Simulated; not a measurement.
# Timings for Y2CI2: PBEsol and r²SCAN

The system is a crystal of composition Y2CI2. A relaxation of cell and atoms at the r²SCAN+rVV10 level (5 atoms, 8×8×8 k mesh) needed 2.9 min, on 2 threads of an AMD EPYC 7R13 (Zen 3). Every run below took under five minutes.

Starting cell: 5 atoms, space group Immm, edges of 7.354 Å, angles of 151.4°, 130.5° and 58.2°, 28.76 Å³ per atom. Relaxation of cell and atoms, computed with an electronic-structure code. Further output: fields on a grid. Settings: plane waves to 500 eV with PAW; an 8×8×8 k mesh; no spin polarisation. r²SCAN+rVV10 took 2.9 min on 2 threads of an AMD EPYC 7R13 (Zen 3). Result: relaxed volume 29.38 Å³/atom, gap 0.97 eV.

Starting cell: 5 atoms, space group Immm, edges of 7.429 Å, angles of 147.7°, 138.5° and 53.5°, 28.84 Å³ per atom. Relaxation of cell and atoms, computed with an electronic-structure code. Settings: plane waves to 420 eV with PAW; a 6×6×6 k mesh; no spin polarisation. PBEsol took 73 s on 2 threads of an AMD EPYC 7R13 (Zen 3). Result: relaxed volume 28.76 Å³/atom, gap 0.60 eV.

The r²SCAN+rVV10 run was launched with `dft run input.yaml --threads 2 --pin off --max-ram 20275MiB --backend cpu --events-out ev --progress --plain --runs-dir out`.

Each time is the wall time of a single run on a host shared with other jobs, which makes it rough. The times of the program are those of a development build of December 2026. Gaps are read on the k mesh, which can miss the band edges. The results hold for the settings shown, and need not be converged.
